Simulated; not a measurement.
# Timings for Ga15PN16: PBE, HSE06 and more

The system is a supercell of composition Ga15PN16. A run at the HSE06 level (32 atoms, 1×1×1 shifted k mesh) finished in 45 s, on 8 threads of an Arm Neoverse V1, building on an earlier run. Every run below took under a minute.

Cell: 32 atoms, edges of 6.437, 6.437 and 10.487 Å, angles of 90°, 90° and 120°, 11.76 Å³ per atom. Single points with forces, run with an electronic-structure code. Settings: no spin polarisation. Each run used 8 threads of an Arm Neoverse V1.
- PBE (plane waves to 420 eV with PAW (an earlier set); 1×1×1 mesh; started from an earlier run): 2.5 s; gap 1.44 eV, largest force 2.732 eV/Å
- r²SCAN (plane waves to 500 eV with PAW (an earlier set); 1×1×1 shifted mesh): 12 s; gap 2.56 eV, largest force 0.432 eV/Å
- HSE06 (plane waves to 420 eV with PAW (an earlier set); 1×1×1 shifted mesh; started from an earlier run; also populations and analysis of states): 45 s; gap 3.47 eV, largest force 0.610 eV/Å

No ratio to PBE is drawn for r²SCAN or HSE06, since the runs differ in settings. At one k point in this cell, the results of HSE06 may be off. A busy host probably lengthened the run of r²SCAN.

The HSE06 run was launched with `dft run input.yaml --threads 8 --pin off --max-ram 19783MiB --backend cpu --events-out ev --progress --plain --runs-dir out`.

Each time is the wall time of a single run on a host shared with other jobs, which makes it rough. The times of the program are those of a development build of December 2026. Gaps lie between the cell's highest filled and lowest empty level on the k mesh. The 1×1×1 mesh is coarse, and a denser one would cost more. Results belong to these settings; their convergence is not shown here.
